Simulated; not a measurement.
How long does r²SCAN take for Nb8N5?

The system is a crystal of composition Nb8N5. A run at the r²SCAN level (13 atoms, 6×6×4 k mesh) needed 20 s, on 4 threads of an Intel Xeon 6975P-C (Granite Rapids).

Cell: 13 atoms, space group P4/mmm, edges of 4.383, 4.383 and 8.799 Å, angles of 90°, 13.01 Å³ per atom. Single points with forces, stress, Bader charges and fields on a grid, computed with an electronic-structure code. Settings: plane waves to 500 eV with PAW; a 6×6×4 k mesh; no spin polarisation. Hardware for each run: 4 threads of an Intel Xeon 6975P-C (Granite Rapids).

Method  Gap (eV)  Pressure (GPa)  Largest force (eV/Å)  Wall time
PBE     none      −4.5            0.251                 18 s
r²SCAN  none      −6.4            0.113                 20 s

No ratio is drawn from the two times, since the runs differ in settings.

The r²SCAN run was launched with:
    dft run input.yaml --threads 4 --pin off --max-ram 8192MiB --backend cpu --events-out ev --progress --plain --runs-dir out

Times are wall-clock times, each measured once on a host shared with other jobs, which makes it rough. The times of the program are those of a development build of December 2026. The results hold for the settings shown, and need not be converged.
